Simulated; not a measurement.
# Timings for CH2Cl2FGe: HF and r²SCAN

CH2Cl2FGe has 7 atoms, and is taken here with a charge of +1 and with spin multiplicity 1. A run at the r²SCAN-D4/def2-SVP level (106 basis functions) took 0.98 s, on 2 threads of an Intel Xeon 6975P-C (Granite Rapids). Every run below took under ten seconds.

Neighbour distances: Ge–F 1.74 Å, C–Cl 1.67 to 1.68 Å, Ge–H 1.65 Å, C–H 1.09 Å. No bond of normal length joins CHCl2 and GeHF, which come within 2.55 Å. Single points, run with an electronic-structure code. Hardware for each run: 2 threads of an Intel Xeon 6975P-C (Granite Rapids).
- r²SCAN-D4 (def2-SVP, 106 functions; no search from other starts): 0.98 s; energy −3135.42501 hartree, HOMO–LUMO gap 2.59 eV
- HF (STO-3G, 48 functions): 0.18 s; energy −3097.16493 hartree

No cost ratio is given, since the runs differ in settings.

The r²SCAN-D4/def2-SVP run was launched with `dft run input.yaml --threads 2 --pin off --max-ram 4350MiB --events-out events.jsonl --progress --plain --runs-dir runs`.

Times are wall-clock times, each measured once on a host shared with other jobs, which makes it rough. The times of the program are those of a development build of December 2026. Unless noted, its times include a search for a lower state from other starts. The results hold for the settings shown, and need not be converged.
